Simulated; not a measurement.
# The cost of calculations on C3H7GaO

C3H7GaO has 12 atoms, and is taken here as neutral and with spin multiplicity 1. A run at the CCSD(T)/def2-TZVPP level (270 basis functions) took 6.0 min, on 4 threads of an Arm Neoverse V1. Every run below took under ten minutes.

Neighbour distances: Ga–O 1.79 Å, C–O 1.40 Å, C–C 1.52 Å, C–H 1.09 to 1.10 Å. Single points, computed with an electronic-structure code. Each run used 4 threads of an Arm Neoverse V1.

| Method | Basis | Energy (hartree) | Correlation energy (hartree) | HOMO–LUMO gap (eV) | Dipole (D) | Wall time | Notes |
| --- | --- | --- | --- | --- | --- | --- | --- |
| PBE-D4 | def2-TZVPP (270 functions) | −2118.19334 | – | 4.39 | 0.53 | 3.6 s | also forces |
| r²SCAN-D4 | def2-TZVPP (270 functions) | −2118.59907 | – | 4.81 | 0.58 | 7.0 s | also forces |
| B3LYP-D4 | def2-TZVPP (270 functions) | −2118.79890 | – | 5.85 | 0.45 | 7.0 s | also forces |
| PBE0-D4 | def2-TZVPP (270 functions) | −2118.24694 | – | 6.21 | – | 4.2 s |  |
| ωB97X-V | def2-TZVPP (270 functions) | −2118.48305 | – | 10.31 | – | 11 s |  |
| B2PLYP | def2-TZVPP (270 functions) | −2118.19691 | – | – | – | 8.5 s | 13 frozen orbitals |
| MP2 | def2-QZVPP (527 functions) | −2117.21758 | −1.26605 | – | – | 40 s | 13 frozen orbitals |
| CCSD(T) | def2-TZVPP (270 functions) | −2116.94012 | −1.03792 | – | – | 6.0 min | 13 frozen orbitals |

With matching settings and hardware, r²SCAN-D4/def2-TZVPP took about 2.0 times as long as PBE-D4/def2-TZVPP, and B3LYP-D4/def2-TZVPP about 2.0 times. No ratio to PBE-D4/def2-TZVPP is drawn for the other higher levels, since the runs differ in settings.

The CCSD(T)/def2-TZVPP run was launched with `dft run in.yaml --threads 4 --pin off --events-out ev --progress --plain --max-ram 10444MiB`.

Times are wall-clock times, each measured once on a host shared with other jobs, which makes it rough. The times of the program are those of a development build of December 2026. Unless noted, its times include a search for a lower state from other starts. The results hold for the settings shown, and need not be converged.
